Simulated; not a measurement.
# The cost of calculations on Si3H6

Si3H6 has 9 atoms, and is taken here as neutral and with spin multiplicity 1. A run at the CCSD(T)/def2-TZVPP level (210 basis functions) needed 39 s, on 2 threads of an Arm Neoverse V2.

Neighbour distances: Si–Si 2.34 to 2.45 Å, Si–H 1.49 to 1.70 Å. Single points, run with an electronic-structure code. Settings: def2-TZVPP (210 functions). Hardware for each run: 2 threads of an Arm Neoverse V2.
- PBE-D4: 2.3 s; energy −871.59307 hartree
- r²SCAN-D4: 4.5 s; energy −871.95832 hartree
- B3LYP-D4: 2.9 s; energy −872.11533 hartree
- PBE0-D4: 3.3 s; energy −871.67719 hartree, HOMO–LUMO gap 5.57 eV
- ωB97M-V: 9.0 s; energy −871.95322 hartree
- CCSD(T) (15 frozen orbitals): 39 s; energy −870.68519 hartree, correlation energy −0.46159 hartree

With matching settings and hardware, r²SCAN-D4 took about 2.0 times as long as PBE-D4, ωB97M-V about 3.9 times and CCSD(T) about 17 times.

The CCSD(T) run was launched with `dft run in.yaml --threads 2 --pin off --events-out ev --progress --plain --max-ram 4352MiB`.

Times are wall-clock times, each measured once on a host shared with other jobs, which makes it rough. The program was a development build of December 2026, and later builds may differ in speed. Unless noted, its times include a search for a lower state from other starts. The results hold for the settings shown, and need not be converged.
